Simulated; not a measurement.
# The cost of calculations on VGe64

The system is a supercell of composition VGe64 with a charge of +4 per cell. A run at the HSE06 level (65 atoms, 1×1×1 shifted k mesh) took 95 s, on one NVIDIA GB200 GPU and 8 threads of an Arm Neoverse V2.

Cell: 65 atoms, edges of 11.351 Å, angles of 90°, 22.50 Å³ per atom. Single point with forces, populations and analysis of states, run with an electronic-structure code. Settings: plane waves to 420 eV with PAW; a 1×1×1 shifted k mesh; spin-polarised; symmetry off. HSE06 took 95 s on one NVIDIA GB200 GPU and 8 threads of an Arm Neoverse V2. Result: largest force 0.524 eV/Å.

At one k point in this cell, the results of HSE06 may be off. The forces show that the atoms are well away from equilibrium.

Starting cell: 65 atoms, edges of 11.351 Å, angles of 90°, 22.50 Å³ per atom. Its atoms' positions may differ from those above. Relaxation of the atoms, run with an electronic-structure code. Further output: populations. Settings: plane waves to 420 eV with PAW; a 1×1×1 shifted k mesh; spin-polarised; symmetry off. PBEsol took 8.6 s on one NVIDIA GB200 GPU and 8 threads of an Arm Neoverse V2. Result: gap 0.30 eV, net moment 1.00 μB.

The HSE06 run was launched with `dft run in.yaml --threads 8 --pin off --max-ram 118750MiB --runs-dir r --events-out ev --progress --plain --backend cuda --devices 0, --max-vram 170GiB`.

Each time is the wall time of a single run on a host shared with other jobs, which makes it rough. Other jobs may have used the GPU too. The times of the program are those of a development build of December 2026. With spin, its times can include a search for a lower state. Gaps lie between the cell's highest filled and lowest empty level on the k mesh. Results belong to these settings; their convergence is not shown here.
